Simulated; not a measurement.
# CHSi3: results and run times by method

CHSi3 (SMILES C1=[Si]=[Si]=[Si]1) has 5 atoms, and is taken here as neutral and with spin multiplicity 2. A run at the r²SCAN-D4/def2-SVP level (73 basis functions) needed 6.3 s, on 1 thread of an Arm Neoverse V1. Every run below took under ten seconds.

Neighbour distances: Si–Si 2.30 to 2.31 Å, Si–C 1.85 Å, C–H 1.09 Å. Single points, run with an electronic-structure code. Settings: unrestricted. Each one ran with 1 thread of an Arm Neoverse V1.

| Method | Basis | Energy (hartree) | Wall time | Notes |
| --- | --- | --- | --- | --- |
| r²SCAN-D4 | def2-SVP (73 functions) | −906.64760 | 6.3 s | no search from other starts |
| HF | STO-3G (33 functions) | −894.59741 | 1.4 s |  |

No cost ratio is given, since the runs differ in settings. ⟨S²⟩ of the unrestricted determinant reaches 1.31, against 0.75 for a pure spin state.

The r²SCAN-D4/def2-SVP run was launched with `dft run input.yaml --threads 1 --pin off --max-ram 2610MiB --events-out events.jsonl --progress --plain --runs-dir runs`.

Times are wall-clock times, each measured once on a host shared with other jobs, which makes it rough. The times of the program are those of a development build of December 2026. Unless noted, its times include a search for a lower state from other starts. The results hold for the settings shown, and need not be converged.
